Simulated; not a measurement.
# How long does r²SCAN take for C2H8LiNSi?

C2H8LiNSi has 13 atoms, and is taken here as neutral and with spin multiplicity 1. A run at the r²SCAN-D4/def2-SVP level (109 basis functions) took 3.0 s, on 2 threads of an Arm Neoverse V1. Every run below took under ten seconds.

Neighbour distances include: Si–N 1.77 Å, Li–Si 2.43 Å, C–N 1.42 Å, C–C 1.52 Å. Single points, run with an electronic-structure code. Each one ran with 2 threads of an Arm Neoverse V1.

| Method | Basis | Energy (hartree) | Wall time | Notes |
| --- | --- | --- | --- | --- |
| r²SCAN-D4 | def2-SVP (109 functions) | −432.45666 | 3.0 s | no search from other starts |
| HF | STO-3G (37 functions) | −426.13025 | 0.22 s |  |

No cost ratio is given, since the runs differ in settings.

The r²SCAN-D4/def2-SVP run was launched with `dft run input.yaml --threads 2 --pin off --max-ram 4350MiB --events-out events.jsonl --progress --plain --runs-dir runs`.

Times are wall-clock times, each measured once on a host shared with other jobs, which makes it rough. The program was a development build of December 2026, and later builds may differ in speed. Unless noted, its times include a search for a lower state from other starts. The results hold for the settings shown, and need not be converged.
